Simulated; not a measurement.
# Hf3MoAlN2: results and run times by method

The system is a crystal of composition Hf3MoAlN2. A run at the r²SCAN level (7 atoms, 10×10×4 k mesh) finished in 41 s, on 1 thread of an Intel Xeon 6975P-C (Granite Rapids).

Starting cell: 7 atoms, space group P4/mmm, edges of 3.733, 3.733 and 8.359 Å, angles of 90°, 16.64 Å³ per atom. Relaxation of cell and atoms, computed with an electronic-structure code. Further output: populations. Settings: plane waves to 420 eV with PAW; a 4×4×2 k mesh; spin-polarised. PBE took 68 s on 1 thread of an Intel Xeon 6975P-C (Granite Rapids). Result: relaxed volume 15.30 Å³/atom, no gap.

Another cell: 7 atoms, space group P4/mmm, edges of 3.514, 3.514 and 8.629 Å, angles of 90°, 15.22 Å³ per atom. Single point with forces and stress, run with an electronic-structure code. Settings: plane waves to 500 eV with PAW; a 10×10×4 k mesh; no spin polarisation. r²SCAN took 41 s on 1 thread of an Intel Xeon 6975P-C (Granite Rapids). Result: no gap, pressure −2.4 GPa, largest force 0.177 eV/Å.

The r²SCAN run was launched with `dft run input.yaml --threads 1 --pin off --max-ram 2560MiB --backend cpu --events-out ev --progress --plain --runs-dir out`.

Times are wall-clock times, each measured once on a shared host, where other jobs can slow it. The program was a development build of December 2026, and later builds may differ in speed. Some runs may not have reached the lowest state. Results belong to these settings; their convergence is not shown here.
